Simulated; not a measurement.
# How long does CCSD(T) take for W2F4?

W2F4 has 6 atoms, and is taken here with a charge of +1 and with spin multiplicity 2. A run at the CCSD(T)/def2-SVP level (120 basis functions) took 8.5 s, on one NVIDIA H100 GPU and 2 threads of an AMD EPYC 7R13 (Zen 3), building on an earlier run. Every run below took under a minute.

Neighbour distances: W–W 2.19 Å, W–F 1.89 Å. Single points, run with an electronic-structure code. Settings: unrestricted; no search from other starts; core potential.
- PBE-D4 (def2-TZVP, 204 functions; started from an earlier run): 8.1 s on 2 threads of an AMD EPYC 7R13 (Zen 3); energy −533.31574 hartree
- r²SCAN-D4 (def2-TZVP, 204 functions; started from an earlier run): 15 s on 2 threads of an AMD EPYC 7R13 (Zen 3); energy −533.49829 hartree
- PBE0-D4 (def2-TZVP, 204 functions): 44 s on 2 threads of an AMD EPYC 7R13 (Zen 3); energy −533.16113 hartree
- CCSD(T) (def2-SVP, 120 functions; 4 frozen orbitals; started from an earlier run): 8.5 s on one NVIDIA H100 GPU and 2 threads of an AMD EPYC 7R13 (Zen 3); energy −531.36375 hartree, correlation energy −1.38667 hartree

No ratio to PBE-D4/def2-TZVP is drawn for r²SCAN-D4/def2-TZVP, PBE0-D4/def2-TZVP or CCSD(T)/def2-SVP, because of different hardware or settings or a start from an earlier run. ⟨S²⟩ of the unrestricted determinant reaches 2.19, against 0.75 for a pure spin state. The T1 diagnostic reaches 0.054, so coupled cluster is less dependable here than usual.

The CCSD(T)/def2-SVP run was launched with `dft run in.yaml --threads 2 --pin off --events-out ev --progress --plain --max-ram 32768MiB --backend cuda --devices 0, --max-vram 18GiB`.

Times are wall-clock times, each measured once on a shared host, where other jobs can slow it. Other jobs may have used the GPU too. The program was a development build of December 2026, and later builds may differ in speed. The results hold for the settings shown, and need not be converged.
